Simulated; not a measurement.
# The cost of calculations on Si3H4F2

Si3H4F2 (SMILES F[Si](F)([SiH])[SiH3]) has 9 atoms, and is taken here as neutral and with spin multiplicity 1. A run at the r²SCAN-D4/def2-SVP level (102 basis functions) took 2.3 s, on 2 threads of an AMD EPYC 7R43 (Zen 3). Every run below took under ten seconds.

Neighbour distances: Si–Si 2.30 to 2.33 Å, Si–F 1.64 Å, Si–H 1.47 to 1.51 Å. Single points, computed with an electronic-structure code. Each one ran with 2 threads of an AMD EPYC 7R43 (Zen 3).
- r²SCAN-D4 (def2-SVP, 102 functions; no search from other starts): 2.3 s; energy −1069.99416 hartree, HOMO–LUMO gap 1.56 eV
- HF (STO-3G, 41 functions): 0.34 s; energy −1055.17594 hartree

No cost ratio is given, since the runs differ in settings.

The r²SCAN-D4/def2-SVP run was launched with `dft run input.yaml --threads 2 --pin off --max-ram 4350MiB --events-out events.jsonl --progress --plain --runs-dir runs`.

Each time is the wall time of a single run on a shared host, where other jobs can slow it. The times of the program are those of a development build of December 2026. Unless noted, its times include a search for a lower state from other starts. The results hold for the settings shown, and need not be converged.
